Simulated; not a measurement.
# The cost of calculations on AlSiHClF2

AlSiHClF2 has 6 atoms, and is taken here with a charge of −1 and with spin multiplicity 1. A run at the CCSD(T)/def2-SVPD level (129 basis functions) finished in 13 s, on 2 threads of an Intel Xeon Platinum 8375C (Ice Lake). Every run below took under a minute.

Neighbour distances include: Si–Cl 2.65 Å, Al–Cl 2.45 Å, Al–Si 2.45 Å, Al–F 1.74 Å. Single points, run with an electronic-structure code. Each one ran with 2 threads of an Intel Xeon Platinum 8375C (Ice Lake).

| Method | Basis | Energy (hartree) | Correlation energy (hartree) | HOMO–LUMO gap (eV) | Wall time | Notes |
| --- | --- | --- | --- | --- | --- | --- |
| PBE0 | def2-TZVPD (221 functions) | −1192.20767 | – | 3.84 | 6.9 s | also forces |
| MP2 | def2-TZVPPD (244 functions) | −1191.05939 | −0.90012 | – | 6.0 s | 17 frozen orbitals |
| CCSD(T) | def2-SVPD (129 functions) | −1190.35491 | −0.76386 | – | 13 s | 17 frozen orbitals |

No ratio to PBE0/def2-TZVPD is drawn for MP2/def2-TZVPPD or CCSD(T)/def2-SVPD, since the runs differ in settings.

The CCSD(T)/def2-SVPD run was launched with `dft run input.yaml --threads 2 --pin off --max-ram 4350MiB --events-out events.jsonl --progress --plain --runs-dir runs`.

Times are wall-clock times, each measured once on a host shared with other jobs, which makes it rough. The times of the program are those of a development build of December 2026. Unless noted, its times include a search for a lower state from other starts. Results belong to these settings; their convergence is not shown here.
